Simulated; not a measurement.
# CsK2: results and run times by method

The system is a crystal of composition CsK2. A run at the r²SCAN level (6 atoms, 4×4×4 k mesh) took 26 s, on 1 thread of an Arm Neoverse V2.

Cell: 6 atoms, space group Fd-3m, edges of 9.034 Å, angles of 60°, 86.90 Å³ per atom. Single points with forces and stress, run with an electronic-structure code. Settings: a 4×4×4 k mesh; no spin polarisation. Each run used 1 thread of an Arm Neoverse V2.

| Method | Basis | Gap (eV) | Pressure (GPa) | Wall time |
| --- | --- | --- | --- | --- |
| PBE | PAW, 420 eV | none | 0.0 | 9.0 s |
| r²SCAN | PAW, 500 eV | none | 0.2 | 26 s |

No cost ratio is given, since the runs differ in settings.

The r²SCAN run was launched with `dft run input.yaml --threads 1 --pin off --max-ram 2560MiB --backend cpu --events-out ev --progress --plain --runs-dir out`.

Times are wall-clock times, each measured once on a host shared with other jobs, which makes it rough. The program was a development build of December 2026, and later builds may differ in speed. Results belong to these settings; their convergence is not shown here.
